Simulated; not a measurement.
How long does CCSD(T) take for ZnBH2Cl?

ZnBH2Cl has 5 atoms, and is taken here with a charge of +1 and with spin multiplicity 2. A run at the CCSD(T)/def2-TZVPP level (165 basis functions) finished in 2.3 min, on 2 threads of an Arm Neoverse V1. Every run below took under five minutes.

Neighbour distances: Zn–B 2.08 Å, B–Cl 1.75 Å, Zn–H 1.55 Å, B–H 1.20 Å. Single points, run with an electronic-structure code. Settings: unrestricted. Each run used 2 threads of an Arm Neoverse V1.

Method     Basis                       Energy (hartree)  Correlation energy (hartree)  Wall time  Notes
PBE-D4     def2-TZVPP (165 functions)  −2264.83433       –                             4.2 s
r²SCAN-D4  def2-TZVPP (165 functions)  −2265.26491       –                             9.5 s
B3LYP-D4   def2-TZVPP (165 functions)  −2265.40266       –                             6.0 s
PBE0-D4    def2-TZVPP (165 functions)  −2264.88730       –                             5.0 s
ωB97M-V    def2-TZVPP (165 functions)  −2265.17938       –                             19 s
B2PLYP     def2-TZVPP (165 functions)  −2264.88388       –                             10 s       15 frozen orbitals
MP2        def2-QZVPP (287 functions)  −2263.73018       −0.82943                      27 s       15 frozen orbitals
CCSD(T)    def2-TZVPP (165 functions)  −2263.63367       −0.78842                      2.3 min    15 frozen orbitals

No ratio to PBE-D4/def2-TZVPP is drawn for the higher levels, because of different settings or searches for a lower state.

The CCSD(T)/def2-TZVPP run was launched with:
    dft run in.yaml --threads 2 --pin off --events-out ev --progress --plain --max-ram 4352MiB

Times are wall-clock times, each measured once on a host shared with other jobs, which makes it rough. The program was a development build of December 2026, and later builds may differ in speed. Unless noted, its times include a search for a lower state from other starts. Results belong to these settings; their convergence is not shown here.
